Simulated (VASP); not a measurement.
# What PBEsol and r²SCAN cost for CrRhAs

The system is a crystal of composition CrRhAs. A run at the r²SCAN level (9 atoms, 6×6×9 k mesh) needed 22 min in VASP, with 1 MPI rank on an Intel Xeon.

Cell: 9 atoms, space group P-62m, edges of 6.332, 6.332 and 3.687 Å, angles of 90°, 90° and 120°, 14.22 Å³ per atom. Single point with forces and stress, run with VASP 6.6.1. Settings: plane waves to 520 eV with PAW (As, Cr_pv, Rh_pv); a 6×6×9 k mesh; no spin polarisation. r²SCAN took 22 min with 1 MPI rank on an Intel Xeon. Result: no gap, pressure −5.3 GPa, largest force 0.567 eV/Å.

The forces show that the atoms are well away from equilibrium. The time of r²SCAN includes a first step with PBE, which took 6.1 min.

Another cell: 9 atoms, space group P-62m, edges of 6.441, 6.441 and 3.751 Å, angles of 90°, 90° and 120°, 14.98 Å³ per atom. Single point with forces, stress and fields on a grid, computed with VASP 6.6.1. Settings: plane waves to 500 eV with PAW (As, Cr_pv, Rh_pv); a 6×6×9 k mesh; no spin polarisation. PBEsol took 7.2 min with 1 MPI rank on an AMD EPYC (Zen 5). Result: no gap, pressure −16.6 GPa, largest force 0.502 eV/Å.

The forces show that the atoms are well away from equilibrium.

Each step of the r²SCAN run was launched with `mpirun -np 1 vasp_std > vasp.out`.

Each time is the wall time of a single run on a host shared with other jobs, which makes it rough. Results belong to these settings; their convergence is not shown here.
